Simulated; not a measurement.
# The cost of calculations on SnSi47C48

The system is a supercell of composition SnSi47C48. A run at the HSE06 level (96 atoms, 1×1×1 shifted k mesh) took 2.9 min, on 8 threads of an Intel Xeon Platinum 8488C (Sapphire Rapids), building on an earlier run. Every run below took under five minutes.

Cell: 96 atoms, edges of 10.718, 10.718 and 10.129 Å, angles of 90°, 90° and 120°, 10.50 Å³ per atom. Single points with forces, computed with an electronic-structure code. Settings: no spin polarisation. Hardware for each run: 8 threads of an Intel Xeon Platinum 8488C (Sapphire Rapids).

| Method | Basis | k mesh | Gap (eV) | Largest force (eV/Å) | Wall time | Notes |
| --- | --- | --- | --- | --- | --- | --- |
| PBE | PAW (an earlier set), 420 eV | 2×2×2 shifted | 2.71 | 0.046 | 43 s | started from an earlier run; also populations and analysis of states |
| r²SCAN | PAW (an earlier set), 500 eV | 1×1×1 shifted | 3.38 | 0.084 | 18 s |  |
| HSE06 | PAW (an earlier set), 420 eV | 1×1×1 shifted | 3.95 | 0.156 | 2.9 min | started from an earlier run; also populations and analysis of states |

No ratio to PBE is drawn for r²SCAN or HSE06, since the runs differ in settings.

The HSE06 run was launched with `dft run input.yaml --threads 8 --pin off --max-ram 19783MiB --backend cpu --events-out ev --progress --plain --runs-dir out`.

Each time is the wall time of a single run on a shared host, where other jobs can slow it. The times of the program are those of a development build of December 2026. Gaps lie between the cell's highest filled and lowest empty level on the k mesh. Results belong to these settings; their convergence is not shown here.
